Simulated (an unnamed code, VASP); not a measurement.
# The cost of calculations on DyF3

The system is a crystal of composition DyF3. A run at the HSE06 level (4 atoms, 4×4×4 k mesh) finished in 2.4 min in the unnamed code, on 1 thread of an Intel Xeon 6975P-C (Granite Rapids).

Cell: 4 atoms, space group Pm-3m, edges of 4.369 Å, angles of 90°, 20.84 Å³ per atom. Single points with forces and stress, computed with the unnamed code. Settings: plane waves to 630 eV with PAW (another set); a 4×4×4 k mesh; no spin polarisation. Hardware for each run: 1 thread of an Intel Xeon 6975P-C (Granite Rapids).
- PBE: 1.0 s; gap 7.15 eV, pressure 0.0 GPa
- HSE06 (also bands on a path, DOS and populations): 2.4 min; gap 9.17 eV, pressure −1.0 GPa

No cost ratio is given, since the runs differ in settings. From PBE to HSE06 the gap goes from 7.15 to 9.17 eV.

Another cell: 4 atoms, space group Pm-3m, edges of 4.514 Å, angles of 90°, 22.99 Å³ per atom. Single points with populations, computed with VASP 6.6.1. Settings: spin-polarised.
- PBE (plane waves to 600 eV with PAW (Dy, F); 6×6×6 mesh): no gap, pressure −4.2 GPa, net moment 5.00 μB
- r²SCAN+U (plane waves to 800 eV with PAW (Dy, F); 4×4×4 mesh; U = 2.5 eV on Dy): no gap, pressure −6.1 GPa, net moment 5.00 μB

The HSE06 run was launched with `dft run input.yaml --threads 1 --pin off --max-ram 2816MiB --backend cpu --events-out ev --progress --plain --runs-dir out`.

Times are wall-clock times, each measured once on a host shared with other jobs, which makes it rough. The times of the unnamed code are those of a development build of December 2026. Gaps are read on the k mesh, which can miss the band edges. Some runs may not have reached the lowest state. The results hold for the settings shown, and need not be converged.
